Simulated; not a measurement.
# The cost of calculations on C3H11NSn

C3H11NSn has 16 atoms, and is taken here with a charge of −1 and with spin multiplicity 2. A run at the PBE0-D4/def2-TZVPD level (303 basis functions) finished in 15 s, on 4 threads of an Arm Neoverse V2. Every run below took under five minutes.

Neighbour distances: Sn–N 2.06 Å, Sn–C 2.15 to 2.16 Å, N–H 1.02 Å, C–H 1.10 Å. Single points, computed with an electronic-structure code. Settings: def2-TZVPD (303 functions); unrestricted; no search from other starts; core potential. Hardware for each run: 4 threads of an Arm Neoverse V2.

| Method | Energy (hartree) | Wall time | Notes |
| --- | --- | --- | --- |
| PBE-D4 | −389.81771 | 8.0 s | started from an earlier run |
| PBE0-D4 | −389.84854 | 15 s |  |
| ωB97M-V | −389.88286 | 85 s | started from an earlier run |

No ratio to PBE-D4 is drawn for PBE0-D4 or ωB97M-V, because of different settings or a start from an earlier run. The highest filled level lies above zero in at least one run, where the extra charge is then held only by the finite basis.

The PBE0-D4 run was launched with `dft run in.yaml --threads 4 --pin off --events-out ev --progress --plain --max-ram 8704MiB`.

Each time is the wall time of a single run on a shared host, where other jobs can slow it. The program was a development build of December 2026, and later builds may differ in speed. Results belong to these settings; their convergence is not shown here.
